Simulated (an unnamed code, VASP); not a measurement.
# BaI2: results and run times by method

The system is a crystal of composition BaI2. A run at the G₀W₀@PBE level (3 atoms, 6×6×4 k mesh) took 7.6 min in the unnamed code, on one NVIDIA H100 GPU and 2 threads of an AMD EPYC 7R13 (Zen 3).

Cell: 3 atoms, space group P-3m1, edges of 5.108, 5.108 and 6.790 Å, angles of 90°, 90° and 120°, 51.15 Å³ per atom. Single points, run with the unnamed code. Settings: a 6×6×4 k mesh; no spin polarisation.

| Method | Basis | Gap (eV) | Pressure (GPa) | Largest force (eV/Å) | Wall time | Hardware | Notes |
| --- | --- | --- | --- | --- | --- | --- | --- |
| PBE | PAW, 420 eV | 3.54 | 0.7 | 0.023 | 2.5 s | 4 threads, Arm Neoverse V1 | also forces, stress and bands on a path |
| r²SCAN | PAW, 500 eV | 3.94 | 0.6 | 0.004 | 7.1 s | 4 threads, Arm Neoverse N1 | also forces and stress |
| HSE06 | PAW, 420 eV | 4.47 | 0.5 | 0.063 | 3.1 min | 4 threads, Arm Neoverse V1 | also forces, stress, bands on a path and fields on a grid |
| G₀W₀@HSE06 | PAW, 420 eV | 5.90 | – | – | 4.4 min | 1 × NVIDIA H100 + 2 threads, AMD EPYC 7R13 (Zen 3) | 841 empty bands; screening to 180 eV; contour deformation |
| G₀W₀@PBE | PAW, 420 eV | 5.52 | – | – | 7.6 min | 1 × NVIDIA H100 + 2 threads, AMD EPYC 7R13 (Zen 3) | 1632 empty bands; screening to 260 eV; contour deformation |
| G₀W₀@PBE0 | PAW, 420 eV | 6.12 | – | – | 4.0 min | 1 × NVIDIA H100 + 2 threads, AMD EPYC 7R13 (Zen 3) | 841 empty bands; screening to 180 eV; contour deformation |

No ratio to PBE is drawn for the higher levels, since the runs differ in hardware or settings. From PBE to HSE06 the gap goes from 3.54 to 4.47 eV. The 5.90 eV of G₀W₀@HSE06 is a quasiparticle gap; its starting point has 4.47 eV.

The cell is the same as above. Single points with forces and stress, computed with VASP 6.6.1. Settings: no spin polarisation.

| Method | Basis | k mesh | Gap (eV) | Pressure (GPa) | Largest force (eV/Å) |
| --- | --- | --- | --- | --- | --- |
| PBE | PAW (Ba_sv, I), 500 eV | 6×6×2 | 3.48 | 0.9 | 0.031 |
| r²SCAN | PAW (Ba_sv, I), 550 eV | 6×6×4 | 3.89 | 0.8 | 0.049 |
| HSE06 | PAW (Ba_sv, I), 400 eV | 6×6×2 | 4.44 | 0.7 | 0.019 |

Starting cell: 3 atoms, space group P-3m1, edges of 5.108, 5.108 and 6.691 Å, angles of 90°, 90° and 120°, 50.40 Å³ per atom. Relaxations of cell and atoms, run with the unnamed code. Settings: a 6×6×4 k mesh; no spin polarisation. Hardware for each run: 2 threads of an Arm Neoverse V2.

| Method | Basis | Relaxed volume (Å³/atom) | Gap (eV) | Wall time |
| --- | --- | --- | --- | --- |
| PBE-D4 | PAW, 420 eV | 50.00 | 3.47 | 8.2 s |
| r²SCAN+rVV10 | PAW, 500 eV | 51.15 | 3.87 | 39 s |

No ratio is drawn from the two times, since the runs differ in settings.

The r²SCAN+rVV10 run was launched with `dft run input.yaml --threads 2 --pin off --max-ram 2211MiB --backend cpu --events-out ev --progress --plain --runs-dir out`.

Each time is the wall time of a single run on a host shared with other jobs, which makes it rough. Other jobs may have used the GPU too. The times of the unnamed code are those of a development build of December 2026. Gaps are read on the k mesh, which can miss the band edges. The results hold for the settings shown, and need not be converged.
